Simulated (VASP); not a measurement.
# Rh (Fm-3m) in VASP: a series of runs

Runs on Rh. Level: LDA. Tasks: elastic constants, local potential.

Program: VASP 6.6.1. These are calculated values, not measurements. Logs are shortened: lines on timing, memory, paths and dates and some standing lists are left out, and cuts for length are marked.

## Step 1: The structure

The structure is cubic, space group Fm-3m (No. 225). Conventional cell: a = 3.796 Å, b = 3.796 Å, c = 3.796 Å, α = 90.00°, β = 90.00°, γ = 90.00°. Rh (site symmetry m-3m) is surrounded by 12 Rh at 2.68 Å.

## Step 2: Elastic constants, LDA

File INCAR:

```
SYSTEM = Rh
PREC = Accurate
ENCUT = 600
EDIFF = 1E-8
ISMEAR = -1
SIGMA = 0.05
LREAL = .FALSE.
LASPH = .TRUE.
NELM = 80
ALGO = Fast
ISIF = 3
LWAVE = .FALSE.
LCHARG = .TRUE.
GGA = CA
IBRION = 6
NFREE = 2
POTIM = 0.015
NSW = 1
```

File KPOINTS:

```
Automatic mesh
0
G
  9 9 9
  0 0 0
```

File POSCAR:

```
Rh
1.0
    0.0000000000      1.8978500000      1.8978500000
    1.8978500000      0.0000000000      1.8978500000
    1.8978500000      1.8978500000      0.0000000000
Rh
1
Direct
    0.0000000000      0.0000000000      0.0000000000
```

Potentials or basis: VASP PAW LDA potentials, release 64 (Rh_pv).

On the command line:

```sh
$ cat potpaw_LDA.64/Rh_pv/POTCAR > POTCAR
$ mpirun -np 1 vasp_std > vasp.out
```

OUTCAR:

```text
SYSTEM = Rh
   PREC = Accurate
   ENCUT = 600
   EDIFF = 1E-8
   ISMEAR = -1
   LREAL = .FALSE.
   LASPH = .TRUE.
   NELM = 80
   ISIF = 3
   GGA = CA
   IBRION = 6
   NFREE = 2
   POTIM = 0.015
   NSW = 1

 ion  position               nearest neighbor table
   1  0.000  0.000  0.000-

  LATTYP: Found a face centered cubic cell.
 ALAT       =     3.7957000000

  Lattice vectors:

 A1 = (   0.0000000000,   1.8978500000,   1.8978500000)
 A2 = (   1.8978500000,   0.0000000000,   1.8978500000)
 A3 = (   1.8978500000,   1.8978500000,   0.0000000000)

Analysis of symmetry for initial positions (statically):
=====================================================================
 Subroutine PRICEL returns:
 Original cell was already a primitive cell.

 Routine SETGRP: Setting up the symmetry group for a
 face centered cubic supercell.

 Subroutine GETGRP returns: Found 48 space group operations
 (whereof 48 operations were pure point group operations)
 out of a pool of 48 trial point group operations.

The static configuration has the point symmetry O_h .

Analysis of symmetry for dynamics (positions and initial velocities):
=====================================================================
 Subroutine PRICEL returns:
 Original cell was already a primitive cell.

 Routine SETGRP: Setting up the symmetry group for a
 face centered cubic supercell.

 Subroutine GETGRP returns: Found 48 space group operations
 (whereof 48 operations were pure point group operations)
 out of a pool of 48 trial point group operations.

The dynamic configuration has the point symmetry O_h .

 Subroutine INISYM returns: Found 48 space group operations
 (whereof 48 operations are pure point group operations),
 and found     1 'primitive' translations

----------------------------------------------------------------------------------------

[... 342 lines left out ...]
      5       8.6727      2.00000
      6       8.6727      2.00000
      7       8.6727      2.00000
      8      10.8036      2.00000
      9      10.8036      2.00000
     10      27.7706      0.00000
     11      32.1125      0.00000
[... 309 lines left out ...]
 k-point    24 :       0.4444    0.4444    0.0000
  band No.  band energies     occupation
      1     -35.0716      2.00000
      2     -34.6471      2.00000
      3     -34.6471      2.00000
      4       5.4970      2.00000
      5       5.8447      2.00000
      6      12.3126      0.00002
      7      12.6096      0.00000
      8      12.6096      0.00000
      9      14.3693      0.00000
     10      24.9083      0.00000
     11      25.4274      0.00000

 [... further k-points ...]

------------------------ aborting loop because EDIFF is reached ----------------------------------------

  FORCE on cell =-STRESS in cart. coord.  units (eV):
  Direction    XX          YY          ZZ          XY          YZ          ZX
  --------------------------------------------------------------------------------------
  -------------------------------------------------------------------------------------
  Total       -0.7638919     -0.7638919     -0.7638919      0.0000000      0.0000000      0.0000000
  in kB      -89.5213897    -89.5213897    -89.5213897      0.0000000      0.0000000      0.0000000
  external PRESSURE =     -89.5213897 kB  Pullay stress =       0.0000000 kB
[... 16 lines left out ...]
  FREE ENERGIE OF THE ION-ELECTRON SYSTEM (eV)
  ---------------------------------------------------
  free  energy   TOTEN  =        -8.6709618154 eV

  energy  without entropy=       -8.6621325393  energy(sigma->0) =       -8.66654718

 INTERNAL STRAIN TENSORS FROM STRAINED CELLS
 ============================================

 INTERNAL STRAIN TENSOR FOR ION    1 for displacements in x,y,z  (eV/Angst):
          X           Y           Z          XY          YZ          ZX
  --------------------------------------------------------------------------------
  x    -0.00000     0.00000     0.00000     0.00000     0.00000     0.00000
  y     0.00000     0.00000    -0.00000     0.00000    -0.00000     0.00000
  z     0.00000    -0.00000     0.00000    -0.00000     0.00000     0.00000

 INTERNAL STRAIN TENSORS FROM DISPLACED ATOMS
 ============================================

 INTERNAL STRAIN TENSOR FOR ION    1 for displacements in x,y,z  (eV/Angst):
          X           Y           Z          XY          YZ          ZX
  --------------------------------------------------------------------------------
  x     0.00000     0.00000     0.00000     0.00000     0.00000     0.00000
  y     0.00000     0.00000     0.00000     0.00000     0.00000     0.00000
  z     0.00000     0.00000     0.00000     0.00000     0.00000     0.00000

 Eigenvectors and eigenvalues of the dynamical matrix
 ----------------------------------------------------

   1 f/i=    0.000000 THz     0.000000 2PiTHz    0.000000 cm-1     0.000000 meV
             X         Y         Z           dx          dy          dz
      0.000000  0.000000  0.000000     1.000000    0.000000    0.000000

   2 f/i=    0.000000 THz     0.000000 2PiTHz    0.000000 cm-1     0.000000 meV
             X         Y         Z           dx          dy          dz
      0.000000  0.000000  0.000000     0.000000    1.000000    0.000000

   3 f/i=    0.000000 THz     0.000000 2PiTHz    0.000000 cm-1     0.000000 meV
             X         Y         Z           dx          dy          dz
      0.000000  0.000000  0.000000     0.000000    0.000000    1.000000

--------------------------------------------------------------------------------------------------------

 ELASTIC MODULI CONTR FROM IONIC RELAXATION (kBar)
 Direction    XX          YY          ZZ          XY          YZ          ZX
 --------------------------------------------------------------------------------
 XX           0.0000      0.0000      0.0000      0.0000      0.0000      0.0000
 YY           0.0000      0.0000      0.0000      0.0000      0.0000      0.0000
 ZZ           0.0000      0.0000      0.0000      0.0000      0.0000      0.0000
 XY           0.0000      0.0000      0.0000      0.0000      0.0000      0.0000
 YZ           0.0000      0.0000      0.0000      0.0000      0.0000      0.0000
 ZX           0.0000      0.0000      0.0000      0.0000      0.0000      0.0000
 --------------------------------------------------------------------------------

 TOTAL ELASTIC MODULI (kBar)
 Direction    XX          YY          ZZ          XY          YZ          ZX
 --------------------------------------------------------------------------------
 XX        4677.8919   1852.2037   1852.2037      0.0000      0.0000     -0.0000
 YY        1852.2037   4677.8919   1852.2037      0.0000      0.0000     -0.0000
 ZZ        1852.2037   1852.2037   4677.8919      0.0000      0.0000     -0.0000
 XY           0.0000      0.0000      0.0000   2111.4057     -0.0000      0.0000
 YZ           0.0000      0.0000      0.0000     -0.0000   2111.4057     -0.0000
 ZX          -0.0000     -0.0000     -0.0000      0.0000     -0.0000   2111.4057
 --------------------------------------------------------------------------------
```

OSZICAR:

```text
N       E                     dE             d eps       ncg     rms          rms(c)
DAV:   1     0.124199725478E+03    0.12420E+03   -0.10110E+04   770   0.163E+03
DAV:   2    -0.764559889513E+01   -0.13185E+03   -0.12544E+03   791   0.409E+02
DAV:   3    -0.925273476492E+01   -0.16071E+01   -0.16004E+01   896   0.514E+01
[... 201 lines left out ...]
RMM:   6    -0.867096076276E+01   -0.19597E-04   -0.19590E-04   975   0.128E-01    0.198E-03
RMM:   7    -0.867096166026E+01   -0.89750E-06   -0.10031E-05   817   0.332E-02    0.619E-04
RMM:   8    -0.867096178757E+01   -0.12731E-06   -0.13148E-06   881   0.136E-02    0.601E-04
RMM:   9    -0.867096181167E+01   -0.24100E-07   -0.24236E-07   697   0.573E-03    0.803E-04
RMM:  10    -0.867096181537E+01   -0.36976E-08   -0.71490E-08   572   0.323E-03
  15 F= -.86709618E+01 E0= -.86665472E+01  d E =-.882928E-02
```

stdout:

```text
POSCAR found type information on POSCAR Rh
 POSCAR found :  1 types and       1 ions
 scaLAPACK will be used
 LDA part: xc-table for (Slater(with rela. corr.)+CA(PZ))
 , standard interpolation
 POSCAR, INCAR and KPOINTS ok, starting setup
 FFT: planning ... GRIDC
 FFT: planning ... GRID_SOFT
 FFT: planning ... GRID
 WAVECAR not read
 entering main loop
 Found     1 degrees of freedom:
 Adding 6 more for cell shape distortion
 Finite differences POTIM= 0.01500 DOF=   7
 bond charge predicted
 Finite differences progress:
 bond charge predicted
 Finite differences progress:
 bond charge predicted
 Finite differences progress:
 bond charge predicted
 Finite differences progress:
 bond charge predicted
 Finite differences progress:
 bond charge predicted
 Finite differences progress:
 bond charge predicted
 Finite differences progress:
 bond charge predicted
 Finite differences progress:
 bond charge predicted
 Finite differences progress:
 bond charge predicted
 Finite differences progress:
 bond charge predicted
 Finite differences progress:
 bond charge predicted
 Finite differences progress:
 bond charge predicted
 Finite differences progress:
 bond charge predicted
 Finite differences progress:
```

It took 1.8 min on 1 thread of Intel Xeon 6975P-C (Granite Rapids), shared host; peak memory 0.2 GiB.

Results:

```
Elastic constants C11, C12, C44 : 459, 176, 211 GPa
Voigt bulk modulus              : 270 GPa
```

Elastic tensor in Voigt notation (GPa, in the Cartesian axes of the cell as first typed):
```
459 176 176   0   0   0
176 459 176   0   0   0
176 176 459   0   0   0
  0   0   0 211   0   0
  0   0   0   0 211   0
  0   0   0   0   0 211
```

Clamped-ion elastic tensor (GPa):
```
459 176 176   0   0   0
176 459 176   0   0   0
176 176 459   0   0   0
  0   0   0 211   0   0
  0   0   0   0 211   0
  0   0   0   0   0 211
```

On the elastic constants: the cell is under a tension of 9.0 GPa (a pressure of −9.0 GPa), the mean of the first three numbers on OUTCAR's first "in kB" line. That line isn't among those quoted here. By the convention of its IBRION = 6 tables, VASP leaves the pressure out of the nine constants of the upper-left block (C11, C12, …, C33). The slopes of stress against strain, which give the moduli and decide stability, include it. So 9.0 GPa was taken from those nine, and the others, such as C44, are unchanged. That makes C11 459 GPa in place of 468, and the Voigt bulk modulus 270 GPa in place of 279. The table in the OUTCAR excerpt is as VASP printed it.

Caveat: the cell is under stress, which shifts elastic constants.

## Step 3: Local potential, LDA

POSCAR is that of step 2.

File INCAR.step1:

```
ALGO     = Normal         # electronic algorithm
EDIFF    = 1E-6           # SCF threshold, eV
ENCUT    = 500            # plane-wave cutoff, eV
GGA      = CA             # functional
ISMEAR   = 0              # smearing method
KPAR     = 2            
LASPH    = True           # aspherical terms in the spheres
LCHARG   = False          # write CHGCAR
LMAXMIX  = 4              # l up to which the mixer works
LREAL    = False          # projectors in reciprocal space
LVHAR    = True         
LWAVE    = True           # write WAVECAR
NBANDS   = 14             # bands
NELM     = 120            # most SCF steps
PREC     = Accurate       # precision mode
SIGMA    = 0.05           # smearing width, eV
```

File INCAR.step2:

```
ALGO     = Normal         # electronic algorithm
EDIFF    = 1E-6           # SCF threshold, eV
ENCUT    = 500            # plane-wave cutoff, eV
GGA      = CA             # functional
ISMEAR   = 0              # smearing method
ISTART   = 1            
KPAR     = 2            
LASPH    = True           # aspherical terms in the spheres
LCHARG   = False          # write CHGCAR
LMAXMIX  = 4              # l up to which the mixer works
LREAL    = False          # projectors in reciprocal space
LVTOT    = True         
LWAVE    = False          # write WAVECAR
NBANDS   = 14             # bands
NELM     = 120            # most SCF steps
PREC     = Accurate       # precision mode
SIGMA    = 0.05           # smearing width, eV
```

File KPOINTS:

```
Automatic mesh
0
Gamma
  9 9 9
  0 0 0
```

Potentials or basis: VASP PAW LDA potentials, release 64 (Rh_pv).

On the command line:

```sh
$ cat potpaw_LDA.64/Rh_pv/POTCAR > POTCAR
$ cp INCAR.step1 INCAR
$ mpirun -np 2 vasp_std > vasp.out
$ cp INCAR.step2 INCAR
$ mpirun -np 2 vasp_std > vasp.out
```

OUTCAR:

```text
EDIFF = 1E-6
   ENCUT = 500
   GGA = CA
   ISMEAR = 0
   ISTART = 1
   LASPH = True
   LREAL = False
   NELM = 120
   PREC = Accurate

 Found     35 irreducible k-points:

 Following reciprocal coordinates:
            Coordinates               Weight
  0.000000  0.000000  0.000000      1.000000
  0.111111  0.000000  0.000000      8.000000
  0.222222  0.000000  0.000000      8.000000
  0.333333  0.000000  0.000000      8.000000
  0.444444  0.000000  0.000000      8.000000
  0.111111  0.111111  0.000000      6.000000
   k-points           NKPTS =     35   k-points in BZ     NKDIM =     35   number of bands    NBANDS=     14
   number of dos      NEDOS =    301   number of ions     NIONS =      1
   total plane-waves  NPLWV =   8000
   dimension x,y,z NGX =    20 NGY =   20 NGZ =   20
   dimension x,y,z NGXF=    40 NGYF=   40 NGZF=   40
   ions per type =               1
   NGX,Y,Z   is equivalent  to a cutoff of  12.39, 12.39, 12.39 a.u.
   NGXF,Y,Z  is equivalent  to a cutoff of  24.78, 24.78, 24.78 a.u.
 SYSTEM =  unknown system
   PREC   = accura    normal or accurate (medium, high low for compatibility)
   ISTART =      1    job   : 0-new  1-cont  2-samecut
   ICHARG =      0    charge: 1-file 2-atom 10-const
   ISPIN  =      1    spin polarized calculation?
   LNONCOLLINEAR =      F non collinear calculations
   LSORBIT =      F    spin-orbit coupling
   LASPH  =      T    aspherical Exc in radial PAW
   ENCUT  =  500.0 eV  36.75 Ry    6.06 a.u.   4.89  4.89  4.89*2*pi/ulx,y,z
[... 68 lines left out ...]
      4       3.7435      2.00000
      5       8.6705      2.00000
      6       8.6705      2.00000
      7       8.6705      2.00000
      8      10.7982      2.00000
      9      10.7982      2.00000
     10      27.7730      0.00000
     11      32.0978      0.00000
     12      33.1906      0.00000
     13      33.1906      0.00000
     14      33.1906      0.00000
[... 71 lines left out ...]
      1     -34.4717      2.00000
      2     -34.4155      2.00000
      3     -34.4155      2.00000
      4       4.3929      2.00000
      5       8.2475      2.00000
      6       9.0123      2.00000
      7       9.0123      2.00000
      8      10.3541      2.00000
      9      10.9635      2.00000
     10      28.7305      0.00000
     11      31.7490      0.00000
     12      32.1033      0.00000
     13      33.1901      0.00000
     14      33.1901      0.00000

 [... further k-points ...]
[... 5 lines left out ...]
  --------------------------------------------------------------------------------------
  -------------------------------------------------------------------------------------
  Total       -0.7551904     -0.7551904     -0.7551904      0.0000000      0.0000000      0.0000000
  in kB      -88.5016596    -88.5016596    -88.5016596      0.0000000      0.0000000      0.0000000
  external PRESSURE =     -88.5016596 kB  Pullay stress =       0.0000000 kB

 VOLUME and BASIS-vectors are now :
 -----------------------------------------------------------------------------
  energy-cutoff  :      500.00
  volume of cell :       13.67
      direct lattice vectors                 reciprocal lattice vectors
     0.000000000  1.897850000  1.897850000    -0.263456016  0.263456016  0.263456016
     1.897850000  0.000000000  1.897850000     0.263456016 -0.263456016  0.263456016
     1.897850000  1.897850000  0.000000000     0.263456016  0.263456016 -0.263456016

 POSITION                                       TOTAL-FORCE (eV/Angst)
 -----------------------------------------------------------------------------------
      0.00000      0.00000      0.00000         0.000000      0.000000      0.000000
 -----------------------------------------------------------------------------------
    total drift:                               -0.000000      0.000000      0.000000

  FREE ENERGIE OF THE ION-ELECTRON SYSTEM (eV)
  ---------------------------------------------------
  free  energy   TOTEN  =        -8.6671441831 eV

  energy  without entropy=       -8.6653650378  energy(sigma->0) =       -8.66625461
```

OUTCAR.step1:

```text
EDIFF = 1E-6
   ENCUT = 500
   GGA = CA
   ISMEAR = 0
   LASPH = True
   LREAL = False
[... 215 lines left out ...]

 POSITION                                       TOTAL-FORCE (eV/Angst)
 -----------------------------------------------------------------------------------
      0.00000      0.00000      0.00000         0.000000      0.000000      0.000000
 -----------------------------------------------------------------------------------
    total drift:                                0.000000      0.000000      0.000000

  FREE ENERGIE OF THE ION-ELECTRON SYSTEM (eV)
  ---------------------------------------------------
  free  energy   TOTEN  =        -8.6671441878 eV

  energy  without entropy=       -8.6653649415  energy(sigma->0) =       -8.66625456
```

It took 3.5 s on 2 MPI ranks of Intel Xeon 6975P-C (Granite Rapids), shared host; peak memory 0.11 GiB.

What came out:

```
Free energy            : -8.6671 eV
Pressure               : -8.9 GPa
Band gap on the k mesh : none (metal or under the smearing width)
```

Levels at points of the mesh, in eV from the Fermi level:
```tsv
k point	band 4	band 5	band 6	band 7	band 8	band 9	band 10	band 11	band 12	band 13
(0.00, 0.00, 0.00)	-8.00	-3.07	-3.07	-3.07	-0.95	-0.95	16.03	20.35	21.45	21.45
```

(Continued in part 2 of 2.)
